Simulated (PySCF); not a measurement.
# Timings for CH6GeNOSi: BP86 and PBE0

CH6GeNOSi (SMILES O=C[N]([SiH3])[GeH2-]) has 11 atoms, and is taken here with a charge of −1 and with spin multiplicity 1. A run at the PBE0-D3(BJ)/ma-def2-TZVP level (234 basis functions) took 22 s in PySCF, on 1 thread of an Arm Neoverse N1. Every run below took under a minute.

Neighbour distances include: Ge–N 2.08 Å, Si–N 1.70 Å, C–O 1.22 Å, C–N 1.31 Å. Single points, computed with PySCF 2.14.0 (with in-house routines). Settings: ma-def2-TZVP (234 functions); density fitting. Each run used 1 thread of an Arm Neoverse N1.
- BP86-D3(BJ): 48 s; energy −2538.65117 hartree, HOMO–LUMO gap 2.98 eV
- PBE0-D3(BJ): 22 s; energy −2537.75562 hartree, HOMO–LUMO gap 4.05 eV

With matching settings and hardware, PBE0-D3(BJ) took about 0.45 times as long as BP86-D3(BJ). A ratio under one can come from fewer iterations or a quieter host.

Each time is the wall time of a single run on a host shared with other jobs, which makes it rough. The results hold for the settings shown, and need not be converged.
